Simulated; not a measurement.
# How long does HSE06 take for Hf2WCSeSO2?

The system is an interface cell of composition Hf2WCSeSO2. A run at the HSE06 level (8 atoms, 6×6×1 k mesh) needed 3.3 min, on 2 threads of an Arm Neoverse N1. Every run below took under ten minutes.

Cell: 8 atoms, edges of 3.206, 3.206 and 25.980 Å, angles of 90°, 90° and 120°. Single points with fields on a grid, computed with an electronic-structure code. Hardware for each run: 2 threads of an Arm Neoverse N1.
- PBEsol+SOC (plane waves to 420 eV with fully relativistic PAW; 12×12×1 mesh; noncollinear spin; also forces): 5.4 min; gap 0.14 eV, largest force 0.091 eV/Å
- HSE06 (plane waves to 420 eV with PAW; 6×6×1 mesh; no spin polarisation): 3.3 min; gap 0.96 eV

No ratio is drawn from the two times, since the runs differ in settings.

The HSE06 run was launched with `dft run input.yaml --threads 2 --pin off --max-ram 5120MiB --backend cpu --events-out ev --progress --plain --runs-dir out`.

Each time is the wall time of a single run on a host shared with other jobs, which makes it rough. The times of the program are those of a development build of December 2026. With spin, its times can include a search for a lower state. Gaps lie between the cell's highest filled and lowest empty level on the k mesh. The results hold for the settings shown, and need not be converged.
